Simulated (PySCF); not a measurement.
# Timings for C3H4NaO2: PBE, PBE0 and more

C3H4NaO2 has 10 atoms, and is taken here with a charge of +1 and with spin multiplicity 1. A run at the PBE0-D3(BJ)/def2-TZVP level (211 basis functions) needed 12 s in PySCF, on 1 thread of an Intel Xeon Platinum 8375C (Ice Lake). Every run below took under a minute.

Neighbour distances: Na–O 2.24 Å, C–O 1.21 Å, C–C 1.50 Å, C–H 1.11 Å. Single points, run with PySCF 2.14.0 (with in-house routines). Settings: def2-TZVP (211 functions); density fitting. Each one ran with 1 thread of an Intel Xeon Platinum 8375C (Ice Lake).

| Method | Energy (hartree) | HOMO–LUMO gap (eV) | Wall time |
| --- | --- | --- | --- |
| PBE-D3(BJ) | −428.97897 | 3.33 | 23 s |
| BHandHLYP | −429.24400 | 9.03 | 15 s |
| PBE0-D3(BJ) | −428.99966 | 6.14 | 12 s |
| ωB97X-D3(BJ) | −429.49176 | 11.05 | 14 s |

At the same numerical settings on the same kind of machine, PBE0-D3(BJ) took about 0.50 times as long as PBE-D3(BJ). A ratio under one can come from fewer iterations or a quieter host.

Each time is the wall time of a single run on a host shared with other jobs, which makes it rough. The results hold for the settings shown, and need not be converged.
